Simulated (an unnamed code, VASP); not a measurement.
Timings for BeGeSb2: r²SCAN

The system is a crystal of composition BeGeSb2. A relaxation of cell and atoms at the r²SCAN+rVV10 level (8 atoms, 6×4×4 k mesh) took 94 s in the unnamed code, on 4 threads of an Arm Neoverse V2.

Starting cell: 8 atoms, space group Pmc2_1, edges of 4.143, 7.072 and 6.795 Å, angles of 90°, 24.88 Å³ per atom. Relaxation of cell and atoms, run with the unnamed code. Further output: fields on a grid. Settings: plane waves to 500 eV with PAW; a 6×4×4 k mesh; no spin polarisation. r²SCAN+rVV10 took 94 s on 4 threads of an Arm Neoverse V2. Result: relaxed volume 25.06 Å³/atom, no gap.

The cell is the same as at the start above. Single point with forces and stress, computed with VASP 6.6.1. Settings: plane waves to 600 eV with PAW (Be, Ge_d, Sb); a 6×4×4 k mesh; no spin polarisation; PBEsol. Result: no gap, pressure 0.2 GPa.

The r²SCAN+rVV10 run was launched with:
    dft run input.yaml --threads 4 --pin off --max-ram 4608MiB --backend cpu --events-out ev --progress --plain --runs-dir out

Each time is the wall time of a single run on a host shared with other jobs, which makes it rough. The times of the unnamed code are those of a development build of December 2026. The results hold for the settings shown, and need not be converged.
